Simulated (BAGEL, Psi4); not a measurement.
# How long does CCSD take for CHAlFO?

CHAlFO has 5 atoms, and is taken here with a charge of +2 and with spin multiplicity 2. A run at the CCSD/aug-cc-pVDZ level (105 basis functions) needed 1.8 min in Psi4, on 1 thread of an Intel Xeon 6975P-C (Granite Rapids). Every run below took under five minutes.

Neighbour distances: Al–F 1.62 Å, Al–C 2.20 Å, C–O 1.10 Å, Al–H 1.49 Å. Single point, run with Psi4 1.11. Settings: aug-cc-pVDZ (105 functions); unrestricted. CCSD (8 frozen orbitals) took 1.8 min on 1 thread of an Intel Xeon 6975P-C (Granite Rapids). Result: energy −454.36279 hartree, correlation energy −0.55337 hartree.

The T1 diagnostic reaches 0.048, so coupled cluster is less dependable here than usual.

The geometry is the same as above. Single point, computed with BAGEL 1.2.2. Settings: aug-cc-pVDZ (105 functions); restricted open-shell; density fitting with qzvpp-jkfit. HF took 3.6 s on 1 thread of an Arm Neoverse N1. Result: energy −453.80866 hartree.

The CCSD run was launched with `python chalfo_ase.py`.

Each time is the wall time of a single run on a host shared with other jobs, which makes it rough. Results belong to these settings; their convergence is not shown here.
